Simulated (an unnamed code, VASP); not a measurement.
# KF: results and run times by method

The system is a crystal of composition KF. A run at the G₀W₀@PBE level (2 atoms, 6×6×6 k mesh) needed 50 s in the unnamed code, on one NVIDIA H100 GPU and 2 threads of an AMD EPYC 7R13 (Zen 3).

Cell: 2 atoms, space group F-43m, edges of 4.151 Å, angles of 60°, 25.29 Å³ per atom. Single points, computed with the unnamed code. Settings: no spin polarisation.

| Method | Basis | k mesh | Gap (eV) | Pressure (GPa) | Correlation energy (eV/atom) | Wall time | Hardware | Notes |
| --- | --- | --- | --- | --- | --- | --- | --- | --- |
| PBE | PAW, 420 eV | 6×6×6 | 5.17 | 0.9 | – | 0.58 s | 4 threads, Arm Neoverse V1 | also forces, stress and fields on a grid |
| r²SCAN | PAW, 500 eV | 6×6×6 | 5.75 | 0.0 | – | 1.7 s | 2 threads, Arm Neoverse V1 | also forces and stress |
| HSE06 | PAW, 420 eV | 6×6×6 | 7.04 | 0.4 | – | 41 s | 2 threads, Arm Neoverse V1 | also forces, stress and bands on a path |
| PBE0 | PAW, 420 eV | 6×6×6 | 7.82 | 0.4 | – | 42 s | 2 threads, Arm Neoverse V1 | also forces, stress and bands on a path |
| RPA@PBE | norm-conserving potentials, 1320 eV | 4×4×4 | – | – | −13.526 | 12 min | 1 × NVIDIA H100 + 2 threads, AMD EPYC 7R13 (Zen 3) | response to 480 eV, extrapolated |
| G₀W₀@HSE06 | PAW, 420 eV | 6×6×6 | 9.62 | – | – | 55 s | 1 × NVIDIA H100 + 2 threads, AMD EPYC 7R13 (Zen 3) | 277 empty bands; screening to 180 eV; contour deformation |
| G₀W₀@PBE | PAW, 420 eV | 6×6×6 | 8.72 | – | – | 50 s | 1 × NVIDIA H100 + 2 threads, AMD EPYC 7R13 (Zen 3) | 277 empty bands; screening to 180 eV; plasmon pole |
| G₀W₀@PBE0 | PAW, 420 eV | 6×6×6 | 9.86 | – | – | 51 s | 1 × NVIDIA H100 + 2 threads, AMD EPYC 7R13 (Zen 3) | 277 empty bands; screening to 180 eV; contour deformation |

No ratio to PBE is drawn for the higher levels, since the runs differ in hardware and settings. From PBE to HSE06 the gap goes from 5.17 to 7.04 eV. The 9.62 eV of G₀W₀@HSE06 is a quasiparticle gap; its starting point has 7.04 eV.

The cell is the same as above. Single points, run with VASP 6.6.1. Settings: a 4×4×4 k mesh; no spin polarisation.

| Method | Basis | Gap (eV) | Pressure (GPa) | Hardware | Notes |
| --- | --- | --- | --- | --- | --- |
| PBE | PAW (F, K_sv), 520 eV | 5.16 | 0.9 | 1 MPI rank, Intel Xeon Platinum 8259CL (Cascade Lake) |  |
| r²SCAN | PAW (F, K_sv), 520 eV | 5.74 | 0.0 | 1 MPI rank, Intel Xeon Platinum 8259CL (Cascade Lake) |  |
| HSE06 | PAW (F, K_sv), 520 eV | 7.03 | 0.5 | 1 MPI rank, Intel Xeon Platinum 8259CL (Cascade Lake) |  |
| G₀W₀@PBE | PAW (F_GW, K_sv_GW), 500 eV | 8.69 | – | 1 MPI rank, Intel Xeon Platinum 8488C (Sapphire Rapids) | 90 bands; screening to 80 eV; PRECFOCK = Fast |

From PBE to HSE06 the gap goes from 5.16 to 7.03 eV. The 8.69 eV of G₀W₀@PBE is a quasiparticle gap; its starting point has 5.17 eV.

The starting cell is the same as above. Relaxation of cell and atoms, computed with the unnamed code. Settings: plane waves to 420 eV with PAW; a 4×4×4 k mesh; no spin polarisation. HSE06 took 20 s on 2 threads of an Arm Neoverse V1. Result: relaxed volume 25.72 Å³/atom, gap 6.99 eV.

Starting cell: 2 atoms, space group F-43m, edges of 4.207 Å, angles of 60°, 26.33 Å³ per atom. Relaxations of cell and atoms, computed with the unnamed code. Settings: a 6×6×6 k mesh; no spin polarisation. Each one ran with 2 threads of an Arm Neoverse V1.

| Method | Basis | Relaxed volume (Å³/atom) | Gap (eV) | Wall time | Notes |
| --- | --- | --- | --- | --- | --- |
| PBEsol | PAW, 420 eV | 24.98 | 5.26 | 3.1 s |  |
| r²SCAN | PAW, 500 eV | 25.29 | 5.75 | 6.5 s | also fields on a grid |

No ratio is drawn from the two times, since the runs differ in settings.

The r²SCAN (unnamed code, relaxation) run was launched with `dft run input.yaml --threads 2 --pin off --max-ram 2211MiB --backend cpu --events-out ev --progress --plain --runs-dir out`.

Each time is the wall time of a single run on a host shared with other jobs, which makes it rough. Other jobs may have used the GPU too. The times of the unnamed code are those of a development build of December 2026. Gaps are read on the k mesh, which can miss the band edges. The results hold for the settings shown, and need not be converged.
